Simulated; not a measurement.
# CHBrI at 6 levels of theory: results, times and hardware

CHBrI has 4 atoms, and is taken here with a charge of +1 and with spin multiplicity 1. A run at the CCSD(T)/def2-TZVPP level (143 basis functions) needed 30 s, on 2 threads of an Intel Xeon Platinum 8559C (Emerald Rapids). Every run below took under a minute.

Neighbour distances: I–Br 2.48 Å, C–I 1.91 Å, C–H 1.10 Å. Single points, computed with an electronic-structure code. Settings: def2-TZVPP (143 functions); core potential. Each run used 2 threads of an Intel Xeon Platinum 8559C (Emerald Rapids).

| Method | Energy (hartree) | Correlation energy (hartree) | HOMO–LUMO gap (eV) | Wall time | Notes |
| --- | --- | --- | --- | --- | --- |
| PBE-D4 | −2909.69780 | – | – | 1.5 s |  |
| r²SCAN-D4 | −2910.20778 | – | – | 2.8 s |  |
| B3LYP-D4 | −2910.25534 | – | – | 2.3 s |  |
| PBE0-D4 | −2909.79287 | – | 4.00 | 2.2 s |  |
| ωB97M-V | −2909.93564 | – | – | 6.5 s |  |
| CCSD(T) | −2908.01910 | −0.93937 | – | 30 s | 14 frozen orbitals |

At the same numerical settings on the same kind of machine, r²SCAN-D4 took about 1.9 times as long as PBE-D4, ωB97M-V about 4.3 times and CCSD(T) about 20 times.

The CCSD(T) run was launched with `dft run in.yaml --threads 2 --pin off --events-out ev --progress --plain --max-ram 4352MiB`.

Each time is the wall time of a single run on a host shared with other jobs, which makes it rough. The times of the program are those of a development build of December 2026. Unless noted, its times include a search for a lower state from other starts. Results belong to these settings; their convergence is not shown here.
